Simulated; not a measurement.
# Timings for AlSiH5O2: LDA, CCSD(T) and more

AlSiH5O2 (SMILES [OH][AlH][SiH2]O) has 9 atoms, and is taken here as neutral and with spin multiplicity 1. A run at the CCSD(T)/def2-TZVPP level (216 basis functions) finished in 81 s, on 2 threads of an Arm Neoverse V1. Every run below took under five minutes.

Neighbour distances include: Al–Si 2.47 Å, Si–O 1.67 Å, Al–O 1.70 Å, Si–H 1.49 to 1.50 Å. Single points, computed with an electronic-structure code. Hardware for each run: 2 threads of an Arm Neoverse V1.

| Method | Basis | Energy (hartree) | Correlation energy (hartree) | HOMO–LUMO gap (eV) | Dipole (D) | Wall time | Notes |
| --- | --- | --- | --- | --- | --- | --- | --- |
| LDA | def2-TZVPP (216 functions) | −682.22569 | – | 3.61 | – | 1.5 s |  |
| BLYP-D4 | def2-TZVPP (216 functions) | −685.53472 | – | 3.76 | – | 2.6 s |  |
| B97M-V | def2-TZVPP (216 functions) | −685.37073 | – | 4.09 | – | 10 s |  |
| r²SCAN-D4 | def2-TZVPP (216 functions) | −685.42136 | – | 4.21 | 1.51 | 6.0 s | also forces |
| HSE06-D4 | def2-TZVPP (216 functions) | −685.13220 | – | 4.88 | – | 3.8 s |  |
| LC-ωPBE | def2-TZVPP (216 functions) | −685.28847 | – | 10.24 | – | 3.2 s |  |
| PBE0-D4 | def2-TZVPP (216 functions) | −685.15222 | – | 5.65 | – | 3.4 s |  |
| PBE-QIDH | def2-TZVPP (216 functions) | −684.95614 | – | – | – | 6.5 s | 12 frozen orbitals |
| MP2 | def2-QZVPP (404 functions) | −684.43269 | −0.74080 | – | – | 21 s | 12 frozen orbitals |
| RPA@PBE | def2-TZVPP (216 functions) | −684.74627 | −1.13456 | – | – | 8.0 s | 12 frozen orbitals |
| CCSD(T) | def2-TZVPP (216 functions) | −684.41078 | −0.74306 | – | – | 81 s | 12 frozen orbitals |

On like hardware and at like settings, PBE-QIDH/def2-TZVPP took about 4.3 times as long as LDA/def2-TZVPP, RPA@PBE/def2-TZVPP about 5.3 times and CCSD(T)/def2-TZVPP about 54 times. No ratio to LDA/def2-TZVPP is drawn for r²SCAN-D4/def2-TZVPP or MP2/def2-QZVPP, since the runs differ in settings.

Neighbour distances at the start include: Al–Si 2.35 Å, Si–O 1.70 Å, Al–O 1.79 Å, Si–H 1.42 to 1.53 Å. Geometry optimisations, run with an electronic-structure code.

| Method | Basis | Energy (hartree) | Dipole (D) | Wall time | Hardware |
| --- | --- | --- | --- | --- | --- |
| revPBE-D4 | cc-pVDZ (89 functions) | −685.29518 | 1.21 | 89 s | 1 thread, Arm Neoverse N1 |
| r²SCAN-D4 | 6-31G* (78 functions) | −685.27175 | 1.59 | 53 s | 1 thread, Intel Xeon Platinum 8488C (Sapphire Rapids) |
| PBE0-D4 | 6-31G* (78 functions) | −685.00607 | 1.56 | 48 s | 1 thread, Intel Xeon at 2.7 GHz |

No ratio to revPBE-D4/cc-pVDZ is drawn for r²SCAN-D4/6-31G* or PBE0-D4/6-31G*, since the runs differ in hardware and settings.

The CCSD(T)/def2-TZVPP run was launched with `dft run in.yaml --threads 2 --pin off --events-out ev --progress --plain --max-ram 4352MiB`.

Each time is the wall time of a single run on a shared host, where other jobs can slow it. The program was a development build of December 2026, and later builds may differ in speed. Unless noted, its times include a search for a lower state from other starts. Results belong to these settings; their convergence is not shown here.
